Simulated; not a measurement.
# What HF and r²SCAN cost for CH2FGaSe

CH2FGaSe (SMILES [F][Ga+][CH-][SeH]) has 6 atoms, and is taken here as neutral and with spin multiplicity 1. A run at the r²SCAN-D4/def2-SVP level (102 basis functions) needed 2.3 s, on 2 threads of an Arm Neoverse V1. Every run below took under ten seconds.

Neighbour distances include: C–Se 1.82 Å, Ga–F 1.80 Å, Ga–C 2.27 Å, Se–H 1.47 Å. Single points, computed with an electronic-structure code. Each one ran with 2 threads of an Arm Neoverse V1.
- r²SCAN-D4 (def2-SVP, 102 functions; no search from other starts): 2.3 s; energy −4464.77945 hartree
- HF (STO-3G, 48 functions): 0.59 s; energy −4410.85461 hartree

No ratio is drawn from the two times, since the runs differ in settings.

The r²SCAN-D4/def2-SVP run was launched with `dft run input.yaml --threads 2 --pin off --max-ram 4350MiB --events-out events.jsonl --progress --plain --runs-dir runs`.

Each time is the wall time of a single run on a host shared with other jobs, which makes it rough. The program was a development build of December 2026, and later builds may differ in speed. Unless noted, its times include a search for a lower state from other starts. The results hold for the settings shown, and need not be converged.
